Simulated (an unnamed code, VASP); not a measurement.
# How long does HSE06 take for TaV?

The system is a crystal of composition TaV. A run at the HSE06 level (2 atoms, 6×6×6 k mesh) finished in 17 min in VASP, with 4 MPI ranks on an Intel Xeon Gold 6455B (Sapphire Rapids).

Cell: 2 atoms, space group Pm-3m, edges of 3.195 Å, angles of 90°, 16.31 Å³ per atom. Single point with populations, computed with VASP 6.6.1. Settings: plane waves to 400 eV with PAW (Ta_pv, V_sv); a 6×6×6 k mesh; spin-polarised. HSE06 took 17 min with 4 MPI ranks on an Intel Xeon Gold 6455B (Sapphire Rapids). Result: no gap, pressure −0.4 GPa, net moment 1.97 μB.

The time of HSE06 includes a first step with PBE, which took 4.6 s.

Starting cell: 2 atoms, space group Pm-3m, edges of 3.172 Å, angles of 90°, 15.95 Å³ per atom. Relaxation of cell and atoms, run with the unnamed code. Further output: populations. Settings: plane waves to 420 eV with PAW; an 18×18×18 k mesh; spin-polarised; PBE. Result: relaxed volume 15.92 Å³/atom, no gap.

Each step of the HSE06 run was launched with `mpirun -np 4 vasp_std > vasp.out`.

Each time is the wall time of a single run on a host shared with other jobs, which makes it rough. The unnamed code was a development build of December 2026. Some runs may not have reached the lowest state. The results hold for the settings shown, and need not be converged.
